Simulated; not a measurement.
# CH7SSi at 6 levels of theory: results, times and hardware

CH7SSi (SMILES C[SH+][SiH3]) has 10 atoms, and is taken here with a charge of +1 and with spin multiplicity 1. A run at the CCSD(T)/def2-TZVPP level (213 basis functions) finished in 1.7 min, on 2 threads of an Arm Neoverse N1. Every run below took under five minutes.

Neighbour distances include: Si–S 2.26 Å, C–S 1.81 Å, S–H 1.35 Å, Si–H 1.47 to 1.48 Å. Single points, run with an electronic-structure code. Settings: def2-TZVPP (213 functions). Each run used 2 threads of an Arm Neoverse N1.

| Method | Energy (hartree) | Correlation energy (hartree) | HOMO–LUMO gap (eV) | Wall time | Notes |
| --- | --- | --- | --- | --- | --- |
| PBE-D4 | −729.38676 | – | – | 3.7 s |  |
| r²SCAN-D4 | −729.68859 | – | – | 8.5 s |  |
| B3LYP-D4 | −729.82671 | – | – | 6.5 s |  |
| PBE0-D4 | −729.46009 | – | 8.95 | 6.5 s |  |
| ωB97M-V | −729.68437 | – | – | 19 s |  |
| CCSD(T) | −728.75785 | −0.55433 | – | 1.7 min | 11 frozen orbitals |

At the same numerical settings on the same kind of machine, r²SCAN-D4 took about 2.3 times as long as PBE-D4, ωB97M-V about 5.1 times and CCSD(T) about 28 times.

The CCSD(T) run was launched with `dft run in.yaml --threads 2 --pin off --events-out ev --progress --plain --max-ram 4352MiB`.

Each time is the wall time of a single run on a host shared with other jobs, which makes it rough. The program was a development build of December 2026, and later builds may differ in speed. Unless noted, its times include a search for a lower state from other starts. The results hold for the settings shown, and need not be converged.
